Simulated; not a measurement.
# CBFO at 2 levels of theory: results, times and hardware

CBFO (SMILES O=C=BF) has 4 atoms, and is taken here as neutral and with spin multiplicity 3, which need not be its ground state. A run at the CCSD(T)/def2-TZVPP level (124 basis functions) took 13 s, on 2 threads of an Arm Neoverse V2. Every run below took under a minute.

Neighbour distances: C–O 1.17 Å, B–F 1.30 Å, B–C 1.39 Å. Single points, run with an electronic-structure code. Settings: unrestricted. Each run used 2 threads of an Arm Neoverse V2.

| Method | Basis | Energy (hartree) | Correlation energy (hartree) | Dipole (D) | Wall time | Notes |
| --- | --- | --- | --- | --- | --- | --- |
| PBE0 | def2-TZVPD (154 functions) | −237.82246 | – | 1.29 | 2.6 s | also forces |
| CCSD(T) | def2-TZVPP (124 functions) | −237.63646 | −0.71284 | – | 13 s | 4 frozen orbitals |

No ratio is drawn from the two times, since the runs differ in settings.

The CCSD(T)/def2-TZVPP run was launched with `dft run input.yaml --threads 2 --pin off --max-ram 4350MiB --events-out events.jsonl --progress --plain --runs-dir runs`.

Times are wall-clock times, each measured once on a shared host, where other jobs can slow it. The program was a development build of December 2026, and later builds may differ in speed. Unless noted, its times include a search for a lower state from other starts. Results belong to these settings; their convergence is not shown here.
